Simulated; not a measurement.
How long does CCSD(T) take for MgSiH4BrCl?

MgSiH4BrCl has 8 atoms, and is taken here as neutral and with spin multiplicity 1. A run at the CCSD(T)/def2-TZVPP level (220 basis functions) took 92 s, on 8 threads of an Arm Neoverse V1.

Neighbour distances include: Mg–Br 2.85 Å, Mg–Cl 2.20 Å, Mg–Si 2.57 Å, Br–H 1.43 Å. The geometry need not be a minimum. Single points, computed with an electronic-structure code. Each one ran with 8 threads of an Arm Neoverse V1.

Method     Basis                       Energy (hartree)  Correlation energy (hartree)  HOMO–LUMO gap (eV)  Wall time  Notes
BLYP-D4    def2-TZVPP (220 functions)  −3526.45823       –                             –                   1.3 s
PBE-D4     def2-TZVPP (220 functions)  −3525.57775       –                             –                   1.3 s
B97M-V     def2-TZVPP (220 functions)  −3525.73343       –                             –                   6.0 s
r²SCAN-D4  def2-TZVPP (220 functions)  −3526.33293       –                             –                   2.9 s
HF         STO-3G (49 functions)       −3484.39392       –                             –                   0.15 s
B3LYP-D4   def2-TZVPP (220 functions)  −3526.53330       –                             –                   1.8 s
PBE0-D4    def2-TZVPP (220 functions)  −3525.75626       –                             6.02                2.2 s
ωB97M-V    def2-TZVPP (220 functions)  −3526.21783       –                             –                   6.0 s
PBE-QIDH   def2-TZVPP (220 functions)  −3525.24005       –                             –                   3.3 s      20 frozen orbitals
MP2        def2-QZVPP (412 functions)  −3524.17040       −1.19843                      –                   11 s       20 frozen orbitals
RPA@PBE    def2-TZVPP (220 functions)  −3524.17080       −1.32992                      –                   2.8 s      20 frozen orbitals
CCSD(T)    def2-TZVPP (220 functions)  −3523.78445       −0.89275                      –                   92 s       20 frozen orbitals

On like hardware and at like settings, PBE-QIDH/def2-TZVPP took about 2.5 times as long as PBE-D4/def2-TZVPP, RPA@PBE/def2-TZVPP about 2.2 times and CCSD(T)/def2-TZVPP about 71 times. No ratio to PBE-D4/def2-TZVPP is drawn for MP2/def2-QZVPP, since the runs differ in settings.

The CCSD(T)/def2-TZVPP run was launched with:
    dft run in.yaml --threads 8 --pin off --events-out ev --progress --plain --max-ram 19148MiB

Times are wall-clock times, each measured once on a shared host, where other jobs can slow it. The program was a development build of December 2026, and later builds may differ in speed. Unless noted, its times include a search for a lower state from other starts. The results hold for the settings shown, and need not be converged.
